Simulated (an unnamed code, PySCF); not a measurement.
# Timings for C2H8N2O2Si: r²SCAN, CCSD(T) and more

C2H8N2O2Si (SMILES CC(=O)O[SiH](N)N) has 15 atoms, and is taken here as neutral and with spin multiplicity 1. A run at the CCSD(T)/def2-SVP level (142 basis functions) needed 25 s in the unnamed code, on 4 threads of an Arm Neoverse V2.

Neighbour distances include: Si–O 1.73 Å, Si–N 1.71 Å, C–O 1.21 to 1.33 Å, C–C 1.50 Å. Single points, run with the unnamed code. Each run used 4 threads of an Arm Neoverse V2.

| Method | Basis | Energy (hartree) | Correlation energy (hartree) | Wall time | Notes |
| --- | --- | --- | --- | --- | --- |
| MP2 | def2-TZVPP (340 functions) | −629.59579 | −1.33688 | 6.3 s | 11 frozen orbitals |
| CCSD(T) | def2-SVP (142 functions) | −628.88839 | −1.14899 | 25 s | 11 frozen orbitals |

No ratio is drawn from the two times, since the runs differ in settings.

Neighbour distances include: Si–O 1.73 Å, Si–N 1.71 Å, C–O 1.21 to 1.33 Å, C–C 1.50 Å. NMR calculation, computed with PySCF 2.14.0 (with in-house routines). Settings: pcSseg-1 (166 functions); density fitting; WP04. Result: mean C shielding 70.5 ppm, mean H shielding 29.90 ppm, HOMO–LUMO gap 6.58 eV.

Another geometry was used too. Neighbour distances include: Si–O 1.68 Å, Si–N 1.71 to 1.72 Å, C–O 1.20 to 1.32 Å, C–C 1.51 Å. Single point, run with the unnamed code. Settings: def2-SVP (142 functions); no search from other starts. r²SCAN-D4 took 1.5 s on 4 threads of an Arm Neoverse V2. Result: energy −630.04225 hartree.

The CCSD(T)/def2-SVP run was launched with `dft run input.yaml --threads 4 --pin off --max-ram 7830MiB --events-out events.jsonl --progress --plain --runs-dir runs`.

Times are wall-clock times, each measured once on a shared host, where other jobs can slow it. The times of the unnamed code are those of a development build of December 2026. Unless noted, its times include a search for a lower state from other starts. Results belong to these settings; their convergence is not shown here.
